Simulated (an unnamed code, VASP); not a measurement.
How long does r²SCAN take for RbGeBr3?

The system is a crystal of composition RbGeBr3. A relaxation of cell and atoms at the r²SCAN+rVV10 level (10 atoms, 4×4×4 k mesh) took 4.4 min in the unnamed code, on 4 threads of an Arm Neoverse V1.

Starting cell: 10 atoms, space group P2_1/m, edges of 6.011, 7.526 and 7.929 Å, angles of 90°, 107.5° and 90°, 34.22 Å³ per atom. Relaxation of cell and atoms, run with the unnamed code. Further output: fields on a grid. Settings: plane waves to 500 eV with PAW; a 4×4×4 k mesh; no spin polarisation. r²SCAN+rVV10 took 4.4 min on 4 threads of an Arm Neoverse V1. Result: relaxed volume 33.79 Å³/atom, gap 3.42 eV.

The cell is the same as at the start above. Single point with forces, stress and fields on a grid, run with VASP 6.6.1. Settings: plane waves to 500 eV with PAW (Br, Ge_d, Rb_sv); a 4×4×4 k mesh; no spin polarisation; PBEsol. Result: gap 2.92 eV, pressure 0.0 GPa, largest force 0.019 eV/Å.

The r²SCAN+rVV10 run was launched with:
    dft run input.yaml --threads 4 --pin off --max-ram 4608MiB --backend cpu --events-out ev --progress --plain --runs-dir out

Each time is the wall time of a single run on a host shared with other jobs, which makes it rough. The unnamed code was a development build of December 2026, and later builds may differ in speed. Gaps are read on the k mesh, which can miss the band edges. The results hold for the settings shown, and need not be converged.
